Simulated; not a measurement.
# CH3SiSn at 3 levels of theory: results, times and hardware

CH3SiSn (SMILES [SiH2+][CH]=[Sn]) has 6 atoms, and is taken here with a charge of +1 and with spin multiplicity 1. A run at the CCSD(T)/def2-TZVPP level (165 basis functions) took 26 s, on 2 threads of an Arm Neoverse V2. Every run below took under a minute.

Neighbour distances: Sn–C 2.05 Å, Si–C 1.73 Å, Si–H 1.47 to 1.48 Å, C–H 1.09 Å. Single points, computed with an electronic-structure code. Settings: core potential. Each one ran with 2 threads of an Arm Neoverse V2.

| Method | Basis | Energy (hartree) | Correlation energy (hartree) | HOMO–LUMO gap (eV) | Wall time | Notes |
| --- | --- | --- | --- | --- | --- | --- |
| PBE0 | def2-TZVPD (163 functions) | −543.25029 | – | 4.28 | 3.3 s | also forces |
| CCSD(T) | def2-TZVPP (165 functions) | −542.23922 | −0.59625 | – | 26 s | 10 frozen orbitals |

No cost ratio is given, since the runs differ in settings.

Another geometry was used too. Neighbour distances: Sn–C 2.13 Å, Si–C 1.82 Å, Si–H 1.46 Å, C–H 1.11 Å. Single point, run with an electronic-structure code. Settings: def2-SVP (73 functions); no search from other starts; core potential. r²SCAN-D4 took 1.0 s on 2 threads of an Arm Neoverse V2. Result: energy −543.28485 hartree.

The CCSD(T)/def2-TZVPP run was launched with `dft run input.yaml --threads 2 --pin off --max-ram 4350MiB --events-out events.jsonl --progress --plain --runs-dir runs`.

Each time is the wall time of a single run on a shared host, where other jobs can slow it. The times of the program are those of a development build of December 2026. Unless noted, its times include a search for a lower state from other starts. The results hold for the settings shown, and need not be converged.
